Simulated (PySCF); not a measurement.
# What X3LYP and PBE0 cost for C7H13FO2

C7H13FO2 (SMILES COC1CC(F)C(CO)C1) has 23 atoms, and is taken here as neutral and with spin multiplicity 1. An NMR calculation at the PBE0/6-31G* level (166 basis functions) finished in 26 s in PySCF, on 1 thread of an Intel Xeon 6975P-C (Granite Rapids).

Neighbour distances include: C–F 1.39 Å, C–O 1.40 to 1.42 Å, C–C 1.53 to 1.54 Å, O–H 0.97 Å. NMR calculations, computed with PySCF 2.14.0 (with in-house routines). Settings: 6-31G* (166 functions); density fitting. Hardware for each run: 1 thread of an Intel Xeon 6975P-C (Granite Rapids).
- PBE0 (also field gradients): 26 s; mean C shielding 135.4 ppm, mean H shielding 29.27 ppm, HOMO–LUMO gap 9.28 eV
- X3LYP: 25 s; mean C shielding 130.9 ppm, mean H shielding 29.35 ppm, HOMO–LUMO gap 8.91 eV

No cost ratio is given, since the runs differ in settings.

Times are wall-clock times, each measured once on a host shared with other jobs, which makes it rough. Results belong to these settings; their convergence is not shown here.
